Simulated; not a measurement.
# CH6BFGe at 11 levels of theory: results, times and hardware

CH6BFGe (SMILES FB[CH2][GeH3]) has 10 atoms, and is taken here as neutral and with spin multiplicity 1. A run at the CCSD(T)/def2-TZVPP level (225 basis functions) needed 1.8 min, on 4 threads of a virtual AMD Turin.

Neighbour distances include: Ge–C 1.98 Å, B–F 1.33 Å, B–C 1.54 Å, Ge–H 1.54 Å. Single points, computed with an electronic-structure code. Each one ran with 4 threads of a virtual AMD Turin.

| Method | Basis | Energy (hartree) | Correlation energy (hartree) | HOMO–LUMO gap (eV) | Dipole (D) | Wall time | Notes |
| --- | --- | --- | --- | --- | --- | --- | --- |
| LDA | def2-TZVPP (225 functions) | −2239.03890 | – | 5.47 | – | 1.8 s |  |
| revPBE-D4 | def2-TZVPP (225 functions) | −2243.32988 | – | 5.72 | – | 2.6 s |  |
| B97M-V | def2-TZVPP (225 functions) | −2243.12261 | – | 6.36 | – | 8.5 s |  |
| r²SCAN-D4 | def2-TZVPP (225 functions) | −2243.43754 | – | 6.33 | 1.44 | 4.9 s | also forces |
| HSE06-D4 | def2-TZVPP (225 functions) | −2243.07974 | – | 7.25 | – | 4.0 s |  |
| LC-ωPBE | def2-TZVPP (225 functions) | −2243.16159 | – | 13.04 | – | 3.4 s |  |
| PBE0-D4 | def2-TZVPP (225 functions) | −2243.08850 | – | 8.04 | – | 3.7 s |  |
| PBE-QIDH | def2-TZVPP (225 functions) | −2242.73837 | – | – | – | 6.0 s | 12 frozen orbitals |
| MP2 | def2-QZVPP (440 functions) | −2242.12123 | −1.09429 | – | – | 25 s | 12 frozen orbitals |
| RPA@PBE | def2-TZVPP (225 functions) | −2242.20273 | −1.28623 | – | – | 5.5 s | 12 frozen orbitals |
| CCSD(T) | def2-TZVPP (225 functions) | −2241.82669 | −0.84944 | – | – | 1.8 min | 12 frozen orbitals |

At the same numerical settings on the same kind of machine, PBE-QIDH/def2-TZVPP took about 3.3 times as long as LDA/def2-TZVPP, RPA@PBE/def2-TZVPP about 3.1 times and CCSD(T)/def2-TZVPP about 60 times. No ratio to LDA/def2-TZVPP is drawn for r²SCAN-D4/def2-TZVPP or MP2/def2-QZVPP, since the runs differ in settings.

Each time is the wall time of a single run on a shared host, where other jobs can slow it. The program was a development build of December 2026, and later builds may differ in speed. Unless noted, its times include a search for a lower state from other starts. The results hold for the settings shown, and need not be converged.
